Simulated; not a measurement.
CH9N3Si at 10 levels of theory: results, times and hardware

CH9N3Si (SMILES C[Si](N)(N)N) has 14 atoms, and is taken here as neutral and with spin multiplicity 1. A run at the CCSD(T)/def2-TZVPP level (292 basis functions) finished in 5.5 s, on one NVIDIA H100 GPU and 2 threads of an AMD EPYC 7R13 (Zen 3). Every run below took under ten seconds.

Neighbour distances: Si–N 1.71 to 1.72 Å, Si–C 1.87 Å, N–H 1.01 Å, C–H 1.09 Å. Single points, run with an electronic-structure code. Each one ran with one NVIDIA H100 GPU and 2 threads of an AMD EPYC 7R13 (Zen 3).

Method     Basis                       Energy (hartree)  Correlation energy (hartree)  HOMO–LUMO gap (eV)  Dipole (D)  Wall time  Notes
PBE-D4     def2-TZVPP (292 functions)  −497.08847        –                             5.32                0.77        2.0 s      also forces
r²SCAN-D4  def2-TZVPP (292 functions)  −497.35491        –                             6.36                0.79        2.2 s      also forces
B3LYP-D4   def2-TZVPP (292 functions)  −497.54082        –                             6.96                0.80        2.0 s      also forces
PBE0-D4    def2-TZVPP (292 functions)  −497.13858        –                             7.55                –           1.4 s
ωB97X-V    def2-TZVPP (292 functions)  −497.38572        –                             11.84               –           2.1 s
B2PLYP     def2-TZVPP (292 functions)  −497.20567        –                             –                   –           2.2 s      9 frozen orbitals
MP2        def2-QZVPP (568 functions)  −496.65229        −1.01684                      –                   –           4.1 s      9 frozen orbitals
CCSD(T)    def2-TZVPP (292 functions)  −496.64445        −1.02914                      –                   –           5.5 s      9 frozen orbitals

No ratio to PBE-D4/def2-TZVPP is drawn for the higher levels, because of different settings or a GPU on a shared host.

Neighbour distances: Si–N 1.71 to 1.72 Å, Si–C 1.87 Å, N–H 1.01 Å, C–H 1.09 Å. Single points, run with an electronic-structure code. Settings: def2-TZVPP (292 functions). Hardware for each run: 4 threads of an Intel Xeon at 2.8 GHz.

Method     Energy (hartree)  Correlation energy (hartree)  HOMO–LUMO gap (eV)  Wall time  Notes
revPBE-D4  −497.39248        –                             5.32                2.3 s
RPA@PBE    −497.10836        −1.54514                      –                   6.0 s      9 frozen orbitals

On like hardware and at like settings, RPA@PBE took about 2.7 times as long as revPBE-D4.

The CCSD(T)/def2-TZVPP run was launched with:
    dft run in.yaml --threads 2 --pin off --events-out ev --progress --plain --max-ram 22528MiB --backend cuda --devices 0, --max-vram 18GiB

Each time is the wall time of a single run on a shared host, where other jobs can slow it. Other jobs may have used the GPU too. The times of the program are those of a development build of December 2026. Unless noted, its times include a search for a lower state from other starts. The results hold for the settings shown, and need not be converged.
